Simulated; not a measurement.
# C4H8B2Cl2 at 3 levels of theory: results, times and hardware

C4H8B2Cl2 (SMILES BC(=CC)CB(Cl)Cl) has 16 atoms, and is taken here as neutral and with spin multiplicity 1. A run at the CCSD(T)/def2-SVP level (160 basis functions) took 48 s, on 4 threads of an Arm Neoverse V1.

Neighbour distances include: B–Cl 1.76 to 1.77 Å, C–C 1.37 to 1.53 Å, B–C 1.54 to 1.57 Å, C–H 1.11 Å. Single points, run with an electronic-structure code. Each run used 4 threads of an Arm Neoverse V1.
- MP2 (def2-TZVPP, 382 functions; 16 frozen orbitals): 15 s; energy −1125.89541 hartree, correlation energy −1.24218 hartree
- CCSD(T) (def2-SVP, 160 functions; 16 frozen orbitals): 48 s; energy −1125.22196 hartree, correlation energy −1.09849 hartree

No ratio is drawn from the two times, since the runs differ in settings.

Another geometry was used too. Neighbour distances include: B–Cl 1.72 Å, C–C 1.35 to 1.53 Å, B–C 1.54 to 1.59 Å, C–H 1.08 to 1.09 Å. Single point, computed with an electronic-structure code. Settings: def2-SVP (160 functions); no search from other starts. r²SCAN-D4 took 2.5 s on 4 threads of an Arm Neoverse V1. Result: energy −1126.76743 hartree.

The CCSD(T)/def2-SVP run was launched with `dft run input.yaml --threads 4 --pin off --max-ram 7830MiB --events-out events.jsonl --progress --plain --runs-dir runs`.

Times are wall-clock times, each measured once on a shared host, where other jobs can slow it. The times of the program are those of a development build of December 2026. Unless noted, its times include a search for a lower state from other starts. The results hold for the settings shown, and need not be converged.
